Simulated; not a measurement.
# C7H5NO at 3 levels of theory: results, times and hardware

C7H5NO (SMILES C#Cc1cc[nH]c1C=O) has 14 atoms, and is taken here as neutral and with spin multiplicity 1. A run at the CCSD(T)/def2-SVP level (151 basis functions) needed 2.2 min, on 2 threads of an Intel Xeon at 2.5 GHz (Skylake/Cascade Lake). Every run below took under five minutes.

Neighbour distances include: C–O 1.22 Å, C–N 1.36 to 1.37 Å, C–C 1.21 to 1.45 Å, N–H 1.01 Å. Single points, run with an electronic-structure code. Each run used 2 threads of an Intel Xeon at 2.5 GHz (Skylake/Cascade Lake).

| Method | Basis | Energy (hartree) | Correlation energy (hartree) | Wall time | Notes |
| --- | --- | --- | --- | --- | --- |
| MP2 | def2-TZVPP (349 functions) | −398.88370 | −1.51339 | 50 s | 9 frozen orbitals |
| CCSD(T) | def2-SVP (151 functions) | −398.25258 | −1.32966 | 2.2 min | 9 frozen orbitals |

No ratio is drawn from the two times, since the runs differ in settings.

Another geometry was used too. Neighbour distances include: C–O 1.21 Å, C–N 1.35 to 1.37 Å, C–C 1.20 to 1.44 Å, N–H 1.01 Å. Single point, computed with an electronic-structure code. Settings: def2-SVP (151 functions); no search from other starts. r²SCAN-D4 took 6.0 s on 2 threads of an Intel Xeon at 2.5 GHz (Skylake/Cascade Lake). Result: energy −399.13034 hartree, HOMO–LUMO gap 3.48 eV.

The CCSD(T)/def2-SVP run was launched with `dft run input.yaml --threads 2 --pin off --max-ram 5220MiB --events-out events.jsonl --progress --plain --runs-dir runs`.

Times are wall-clock times, each measured once on a host shared with other jobs, which makes it rough. The times of the program are those of a development build of December 2026. Unless noted, its times include a search for a lower state from other starts. The results hold for the settings shown, and need not be converged.
